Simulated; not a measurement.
Timings for B2As2: PBE, RPA@PBE and more

B2As2 has 4 atoms, and is taken here as neutral and with spin multiplicity 3, which need not be its ground state. A run at the RPA@PBE/def2-TZVP level (158 basis functions) took 8.5 s, on 2 threads of an Intel Xeon Platinum 8259CL (Cascade Lake), building on an earlier run. Every run below took under a minute.

Neighbour distances: B–As 1.96 Å, B–B 1.73 Å. Single points, computed with an electronic-structure code. Settings: unrestricted; no search from other starts; started from an earlier run. Each run used 2 threads of an Intel Xeon Platinum 8259CL (Cascade Lake).

Method     Basis                      Energy (hartree)  Correlation energy (hartree)  Wall time  Notes
BLYP-D4    def2-TZVP (158 functions)  −4521.47794       –                             5.5 s
PBE-D4     def2-TZVP (158 functions)  −4520.65314       –                             3.9 s
B97M-V     def2-TZVP (158 functions)  −4520.59053       –                             13 s
r²SCAN-D4  def2-TZVP (158 functions)  −4521.34911       –                             8.5 s
HF         STO-3G (46 functions)      −4467.21531       –                             1.0 s
B3LYP-D4   def2-TZVP (158 functions)  −4521.47626       –                             10 s
HSE06-D4   def2-TZVP (158 functions)  −4520.78327       –                             8.5 s
PBE0-D4    def2-TZVP (158 functions)  −4520.78282       –                             8.0 s
B2PLYP     def2-TZVP (158 functions)  −4520.59226       –                             10 s       20 frozen orbitals
MP2        def2-TZVP (158 functions)  −4518.37133       −0.66297                      8.0 s      20 frozen orbitals
RPA@PBE    def2-TZVP (158 functions)  −4518.68062       −1.03266                      8.5 s      20 frozen orbitals

No ratio to PBE-D4/def2-TZVP is drawn for the higher levels, because of a start from an earlier run. ⟨S²⟩ of the unrestricted determinant reaches 2.19, against 2.00 for a pure spin state.

The RPA@PBE/def2-TZVP run was launched with:
    dft run in.yaml --threads 2 --pin off --events-out ev --progress --plain --max-ram 4352MiB

Times are wall-clock times, each measured once on a shared host, where other jobs can slow it. The times of the program are those of a development build of December 2026. Results belong to these settings; their convergence is not shown here.
